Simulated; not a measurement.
# The cost of calculations on Be2Cl4

Be2Cl4 has 6 atoms, and is taken here with a charge of +1 and with spin multiplicity 2. A run at the PBE0-D4/def2-TZVP level (186 basis functions) needed 20 s, on 4 threads of an Arm Neoverse N1, building on an earlier run.

Neighbour distances: Be–Cl 1.84 to 2.04 Å. Single points, run with an electronic-structure code. Settings: def2-TZVP (186 functions); unrestricted; no search from other starts; started from an earlier run. Hardware for each run: 4 threads of an Arm Neoverse N1.
- PBE-D4: 5.5 s; energy −1869.47670 hartree
- r²SCAN-D4: 14 s; energy −1870.14598 hartree
- PBE0-D4: 20 s; energy −1869.61754 hartree

No ratio to PBE-D4 is drawn for r²SCAN-D4 or PBE0-D4, because of a start from an earlier run.

The PBE0-D4 run was launched with `dft run in.yaml --threads 4 --pin off --events-out ev --progress --plain --max-ram 3916MiB`.

Each time is the wall time of a single run on a shared host, where other jobs can slow it. The times of the program are those of a development build of December 2026. The results hold for the settings shown, and need not be converged.
